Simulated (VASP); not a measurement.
How long does HSE06 take for Ga2Si4As2?

The system is an interface cell of composition Ga2Si4As2. A run at the HSE06 level (8 atoms, 4×3×2 k mesh) took 46 min in VASP, with 1 MPI rank on an AMD EPYC (Zen 5).

Cell: 8 atoms, edges of 3.842, 5.433 and 7.945 Å, angles of 90°. Single points with forces and stress, computed with VASP 6.6.1. Settings: no spin polarisation.

Method  Basis                       k mesh  Gap (eV)  Largest force (eV/Å)  Wall time  Hardware                                          Notes
PBEsol  PAW (As, Ga_d, Si), 400 eV  6×4×3   0.38      0.027                 91 s       1 MPI rank, Intel Xeon Platinum 8375C (Ice Lake)  also fields on a grid
r²SCAN  PAW (As, Ga_d, Si), 440 eV  4×3×2   0.70      0.050                 2.8 min    1 MPI rank, Intel Xeon Platinum 8375C (Ice Lake)
HSE06   PAW (As, Ga_d, Si), 400 eV  4×3×2   1.09      0.120                 46 min     1 MPI rank, AMD EPYC (Zen 5)

No ratio to PBEsol is drawn for r²SCAN or HSE06, since the runs differ in hardware or settings. The times of r²SCAN and HSE06 include a first step with PBE, which took 43 s and 38 s.

Each step of the HSE06 run was launched with:
    mpirun -np 1 vasp_std > vasp.out

Each time is the wall time of a single run on a host shared with other jobs, which makes it rough. Gaps lie between the cell's highest filled and lowest empty level on the k mesh. The results hold for the settings shown, and need not be converged.
